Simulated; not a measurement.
# What PBE and CCSD(T) cost for C2H5NSi

C2H5NSi has 9 atoms, and is taken here as neutral and with spin multiplicity 1. A run at the CCSD(T)/def2-TZVPP level (205 basis functions) took 87 s, on 2 threads of an Arm Neoverse V1. Every run below took under five minutes.

Neighbour distances include: Si–N 1.59 Å, C–N 1.37 Å, C–C 1.34 Å, Si–H 1.47 to 1.49 Å. Single points, run with an electronic-structure code. Settings: def2-TZVPP (205 functions). Hardware for each run: 2 threads of an Arm Neoverse V1.
- PBE-D4: 2.6 s; energy −423.14660 hartree
- r²SCAN-D4: 5.5 s; energy −423.35517 hartree
- B3LYP-D4: 3.2 s; energy −423.49995 hartree
- PBE0-D4: 3.5 s; energy −423.17799 hartree, HOMO–LUMO gap 4.30 eV
- ωB97M-V: 11 s; energy −423.37554 hartree
- CCSD(T) (8 frozen orbitals): 87 s; energy −422.73005 hartree, correlation energy −0.71086 hartree

At the same numerical settings on the same kind of machine, r²SCAN-D4 took about 2.1 times as long as PBE-D4, ωB97M-V about 4.2 times and CCSD(T) about 33 times.

The CCSD(T) run was launched with `dft run in.yaml --threads 2 --pin off --events-out ev --progress --plain --max-ram 4352MiB`.

Each time is the wall time of a single run on a shared host, where other jobs can slow it. The program was a development build of December 2026, and later builds may differ in speed. Unless noted, its times include a search for a lower state from other starts. Results belong to these settings; their convergence is not shown here.
